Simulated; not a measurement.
# BaGa2H2 at 2 levels of theory: results, times and hardware

The system is a crystal of composition BaGa2H2. A relaxation of cell and atoms at the r²SCAN level (5 atoms, 6×6×6 k mesh) took 98 s, on 1 thread of an Arm Neoverse V2. Every run below took under five minutes.

Starting cell: 5 atoms, space group I4/mmm, edges of 6.014 Å, angles of 140.8°, 140.8° and 56.6°, 17.24 Å³ per atom. Relaxations of cell and atoms, computed with an electronic-structure code. Settings: a 6×6×6 k mesh; no spin polarisation.

| Method | Basis | Relaxed volume (Å³/atom) | Gap (eV) | Wall time | Hardware |
| --- | --- | --- | --- | --- | --- |
| PBE | PAW, 420 eV | 17.82 | none | 23 s | 1 thread, Intel Xeon 6975P-C (Granite Rapids) |
| r²SCAN | PAW, 500 eV | 17.48 | none | 98 s | 1 thread, Arm Neoverse V2 |

No ratio is drawn from the two times, since the runs differ in hardware and settings.

The r²SCAN run was launched with `dft run input.yaml --threads 1 --pin off --max-ram 3072MiB --backend cpu --events-out ev --progress --plain --runs-dir out`.

Times are wall-clock times, each measured once on a shared host, where other jobs can slow it. The times of the program are those of a development build of December 2026. Results belong to these settings; their convergence is not shown here.
